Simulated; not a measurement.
# What PBE and HSE06 cost for AlBBi2

The system is a crystal of composition AlBBi2. A run at the HSE06 level (4 atoms, 4×4×4 k mesh) needed 30 s, on 4 threads of an Arm Neoverse V1.

Cell: 4 atoms, space group R3m, edges of 7.393 Å, angles of 33°, 26.62 Å³ per atom. Single points with forces and stress, run with an electronic-structure code. Settings: no spin polarisation.
- PBE (plane waves to 420 eV with PAW; 6×6×6 mesh; also fields on a grid): 2.8 s on 4 threads of an Arm Neoverse V1; no gap, pressure 1.3 GPa, largest force 0.150 eV/Å
- r²SCAN (plane waves to 500 eV with PAW; 6×6×6 mesh): 6.5 s on 2 threads of an Intel Xeon Platinum 8488C (Sapphire Rapids); no gap, pressure 0.0 GPa, largest force 0.001 eV/Å
- HSE06 (plane waves to 420 eV with PAW; 4×4×4 mesh; also fields on a grid): 30 s on 4 threads of an Arm Neoverse V1; no gap, pressure −0.4 GPa, largest force 0.219 eV/Å

No ratio to PBE is drawn for r²SCAN or HSE06, since the runs differ in hardware or settings.

Starting cell: 4 atoms, space group R3m, edges of 7.486 Å, angles of 32.7°, 27.22 Å³ per atom. Relaxation of cell and atoms, computed with an electronic-structure code. Settings: plane waves to 500 eV with PAW; a 6×6×6 k mesh; no spin polarisation. r²SCAN took 29 s on 2 threads of an Intel Xeon 6975P-C (Granite Rapids). Result: relaxed volume 26.62 Å³/atom, no gap.

The HSE06 run was launched with `dft run input.yaml --threads 4 --pin off --max-ram 3686MiB --backend cpu --events-out ev --progress --plain --runs-dir out`.

Times are wall-clock times, each measured once on a host shared with other jobs, which makes it rough. The program was a development build of December 2026, and later builds may differ in speed. The results hold for the settings shown, and need not be converged.
